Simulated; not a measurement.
# What PBE and r²SCAN cost for ZnBrCl

The system is a slab of composition ZnBrCl. A run at the r²SCAN level (3 atoms, 12×12×1 k mesh) finished in 21 s, on 2 threads of an Arm Neoverse V1.

Cell: 3 atoms, edges of 3.553, 3.553 and 29.646 Å, angles of 90°, 90° and 120°. Single points with forces, stress and bands on a path, run with an electronic-structure code. Settings: a 12×12×1 k mesh; no spin polarisation. Each one ran with 2 threads of an Arm Neoverse V1.

| Method | Basis | Gap (eV) | Largest force (eV/Å) | Wall time |
| --- | --- | --- | --- | --- |
| PBE | PAW, 420 eV | 2.68 | 0.188 | 8.2 s |
| r²SCAN | PAW, 500 eV | 3.25 | 0.000 | 21 s |

No cost ratio is given, since the runs differ in settings.

The r²SCAN run was launched with `dft run input.yaml --threads 2 --pin off --max-ram 2764MiB --backend cpu --events-out ev --progress --plain --runs-dir out`.

Times are wall-clock times, each measured once on a shared host, where other jobs can slow it. The times of the program are those of a development build of December 2026. Gaps lie between the cell's highest filled and lowest empty level on the k mesh. Results belong to these settings; their convergence is not shown here.
